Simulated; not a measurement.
Ge19PH36 at 3 levels of theory: results, times and hardware

Ge19PH36 has 56 atoms, and is taken here with a charge of +1 and with spin multiplicity 1. A run at the PBE0-D4/def2-TZVP level (1165 basis functions) took 11 s, on one NVIDIA H100 GPU and 11 threads of an AMD EPYC 7R13 (Zen 3). Every run below took under a minute.

Neighbour distances: Ge–Ge 2.44 to 2.46 Å, Ge–P 2.36 Å, Ge–H 1.55 to 1.57 Å, P–H 1.44 Å. Single points, run with an electronic-structure code. Settings: def2-TZVP (1165 functions); no search from other starts; density fitting. Hardware for each run: one NVIDIA H100 GPU and 11 threads of an AMD EPYC 7R13 (Zen 3).

Method      Energy (hartree)  HOMO–LUMO gap (eV)  Wall time  Notes
PBE-D4      −39819.95124      0.19                7.0 s      started from an earlier run
PBE0-D4     −39821.03541      1.18                11 s
r²SCAN0-D4  −39825.54454      1.26                13 s       started from an earlier run

No ratio to PBE-D4 is drawn for PBE0-D4 or r²SCAN0-D4, because of different settings or a start from an earlier run.

The PBE0-D4 run was launched with:
    dft run in.yaml --threads 11 --pin off --events-out ev --progress --plain --max-ram 110592MiB --backend cuda --devices 0, --max-vram 75GiB

Each time is the wall time of a single run on a host shared with other jobs, which makes it rough. The program was a development build of December 2026, and later builds may differ in speed. The results hold for the settings shown, and need not be converged.
